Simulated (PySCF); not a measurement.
# C7H11BSi at 2 levels of theory: results, times and hardware

C7H11BSi (SMILES [SiH3]CC1=CC=CC=CB1) has 20 atoms, and is taken here as neutral and with spin multiplicity 1. An NMR calculation at the PBE0/pcSseg-1 level (215 basis functions) needed 40 s in PySCF, on 1 thread of an Intel Xeon Platinum 8488C (Sapphire Rapids).

Neighbour distances include: Si–C 1.90 Å, C–C 1.38 to 1.50 Å, B–C 1.52 to 1.54 Å, Si–H 1.49 to 1.50 Å. NMR calculations, computed with PySCF 2.14.0 (with in-house routines). Settings: pcSseg-1 (215 functions); density fitting. Hardware for each run: 1 thread of an Intel Xeon Platinum 8488C (Sapphire Rapids).
- PBE0 (continuum solvent, tetrahydrofuran): 40 s; mean C shielding 46.5 ppm, mean H shielding 25.45 ppm, HOMO–LUMO gap 4.84 eV
- WP04: 40 s; mean C shielding 37.1 ppm, mean H shielding 26.34 ppm, HOMO–LUMO gap 3.97 eV

No ratio is drawn from the two times, since the runs differ in settings.

Times are wall-clock times, each measured once on a host shared with other jobs, which makes it rough. The results hold for the settings shown, and need not be converged.
